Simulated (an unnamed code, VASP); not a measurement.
# The cost of calculations on Pt16

The system is an interface cell of composition Pt16. A relaxation of the atoms and part of the cell at the r²SCAN+rVV10 level (16 atoms, 10×4×4 k mesh) took 8.4 min in the unnamed code, on 4 threads of an Intel Xeon 6975P-C (Granite Rapids).

Starting cell: 16 atoms, edges of 2.775, 6.798 and 14.901 Å, angles of 90°. Relaxation of the atoms and part of the cell, run with the unnamed code. Settings: plane waves to 500 eV with PAW (an earlier set); a 10×4×4 k mesh; no spin polarisation. r²SCAN+rVV10 took 8.4 min on 4 threads of an Intel Xeon 6975P-C (Granite Rapids). Result: no gap.

Another structure of this composition: 16 atoms, edges of 2.807, 4.862 and 19.638 Å, angles of 90°, 90° and 106.8°. Single point with forces and stress, computed with VASP 6.6.1. Settings: plane waves to 400 eV with PAW (Pt); a 14×14×3 k mesh; no spin polarisation; PBE with 1 MPI rank on an Intel Xeon (Emerald Rapids). Result: no gap.

The r²SCAN+rVV10 run was launched with `dft run input.yaml --threads 4 --pin off --max-ram 10240MiB --backend cpu --events-out ev --progress --plain --runs-dir out`.

Times are wall-clock times, each measured once on a host shared with other jobs, which makes it rough. The times of the unnamed code are those of a development build of December 2026. The results hold for the settings shown, and need not be converged.
